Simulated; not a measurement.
What r²SCAN and CCSD(T) cost for C3H5N3O

C3H5N3O (SMILES COc1nc[nH]n1) has 12 atoms, and is taken here as neutral and with spin multiplicity 1. A run at the CCSD(T)/def2-SVP level (123 basis functions) needed 29 s, on 2 threads of an Arm Neoverse V1. Every run below took under a minute.

Neighbour distances include: C–O 1.34 to 1.42 Å, N–N 1.36 Å, C–N 1.33 to 1.36 Å, N–H 1.02 Å. Single points, computed with an electronic-structure code. Each one ran with 2 threads of an Arm Neoverse V1.

Method   Basis                       Energy (hartree)  Correlation energy (hartree)  Wall time  Notes
MP2      def2-TZVPP (287 functions)  −356.14671        −1.31834                      9.9 s      7 frozen orbitals
CCSD(T)  def2-SVP (123 functions)    −355.55857        −1.14217                      29 s       7 frozen orbitals

No ratio is drawn from the two times, since the runs differ in settings.

Another geometry was used too. Neighbour distances include: C–O 1.32 to 1.42 Å, N–N 1.35 Å, C–N 1.31 to 1.36 Å, N–H 1.01 Å. Single point, run with an electronic-structure code. Settings: def2-SVP (123 functions); no search from other starts. r²SCAN-D4 took 2.2 s on 2 threads of an Arm Neoverse V1. Result: energy −356.32547 hartree.

The CCSD(T)/def2-SVP run was launched with:
    dft run input.yaml --threads 2 --pin off --max-ram 4350MiB --events-out events.jsonl --progress --plain --runs-dir runs

Times are wall-clock times, each measured once on a host shared with other jobs, which makes it rough. The program was a development build of December 2026, and later builds may differ in speed. Unless noted, its times include a search for a lower state from other starts. The results hold for the settings shown, and need not be converged.
